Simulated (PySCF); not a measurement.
# How long does PBE0 take for C6H10O2?

C6H10O2 (SMILES C=C(C)COC(C)=O) has 18 atoms, and is taken here as neutral and with spin multiplicity 1. An NMR calculation at the PBE0/pcSseg-1 level (186 basis functions) took 34 s in PySCF, on 1 thread of an Intel Xeon at 2.7 GHz. Every run below took under a minute.

Neighbour distances: C–O 1.20 to 1.43 Å, C–C 1.34 to 1.50 Å, C–H 1.09 to 1.10 Å. NMR calculations, computed with PySCF 2.14.0 (with in-house routines). Settings: pcSseg-1 (186 functions); density fitting. Hardware for each run: 1 thread of an Intel Xeon at 2.7 GHz.

| Method | Mean C shielding (ppm) | Mean H shielding (ppm) | HOMO–LUMO gap (eV) | Wall time | Notes |
| --- | --- | --- | --- | --- | --- |
| KT3 | 95.3 | 28.28 | 5.34 | 46 s |  |
| PBE0 | 90.3 | 28.06 | 7.55 | 34 s | continuum solvent, chloroform |

No ratio is drawn from the two times, since the runs differ in settings.

Each time is the wall time of a single run on a host shared with other jobs, which makes it rough. The results hold for the settings shown, and need not be converged.
